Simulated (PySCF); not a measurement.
# CH3F3NaSi at 2 levels of theory: results, times and hardware

CH3F3NaSi has 9 atoms, and is taken here with a charge of +1 and with spin multiplicity 1. An NMR calculation at the PBE0/pcSseg-1 level (123 basis functions) finished in 7.0 s in PySCF, on 1 thread of an Arm Neoverse V1. Every run below took under ten seconds.

Neighbour distances: Si–F 1.59 to 1.67 Å, Si–C 1.82 Å, Na–F 2.13 Å, C–H 1.10 Å. NMR calculation, run with PySCF 2.14.0 (with in-house routines). Settings: pcSseg-1 (123 functions); density fitting. PBE0 took 7.0 s on 1 thread of an Arm Neoverse V1. Result: mean C shielding 194.0 ppm, mean H shielding 30.23 ppm, HOMO–LUMO gap 8.89 eV.

The geometry is the same as above. Single point, run with PySCF 2.14.0 (with in-house routines). Settings: def2-TZVP (211 functions); density fitting. ωB97X-D3(BJ) took 8.9 s on 1 thread of an Arm Neoverse V1. Result: energy −791.50888 hartree, HOMO–LUMO gap 12.64 eV.

Times are wall-clock times, each measured once on a shared host, where other jobs can slow it. The results hold for the settings shown, and need not be converged.
